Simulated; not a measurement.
What PBE and PBE0 cost for CsI3

The system is a crystal of composition CsI3. A run at the PBE0 level (16 atoms, 2×4×4 k mesh) took 12 min, on 6 threads of an AMD EPYC 9R45 (Zen 5).

Starting cell: 16 atoms, space group Pnma, edges of 11.090, 6.860 and 9.980 Å, angles of 90°, 47.45 Å³ per atom. Relaxations of cell and atoms, computed with an electronic-structure code. Settings: a 4×4×4 k mesh; no spin polarisation.

Method  Basis                         Relaxed volume (Å³/atom)  Gap (eV)  Wall time  Hardware
PBE     PAW, 420 eV                   53.55                     1.89      15 min     4 threads, Intel Xeon Platinum 8259CL (Cascade Lake)
r²SCAN  PAW (an earlier set), 500 eV  49.99                     2.12      2.7 min    6 threads, AMD EPYC 9R45 (Zen 5)

No ratio is drawn from the two times, since the runs differ in hardware and settings.

Another cell: 16 atoms, space group Pnma, edges of 11.175, 6.972 and 10.266 Å, angles of 90°, 49.99 Å³ per atom. Single point with forces, stress, DOS, Bader charges, populations and fields on a grid, computed with an electronic-structure code. Settings: plane waves to 420 eV with PAW (an earlier set); a 2×4×4 k mesh; no spin polarisation. PBE0 took 12 min on 6 threads of an AMD EPYC 9R45 (Zen 5). Result: gap 3.44 eV, pressure −0.1 GPa, largest force 0.273 eV/Å.

The PBE0 run was launched with:
    dft run input.yaml --threads 6 --pin off --max-ram 14336MiB --backend cpu --events-out ev --progress --plain --runs-dir out

Each time is the wall time of a single run on a host shared with other jobs, which makes it rough. The program was a development build of December 2026, and later builds may differ in speed. Gaps are read on the k mesh, which can miss the band edges. The results hold for the settings shown, and need not be converged.
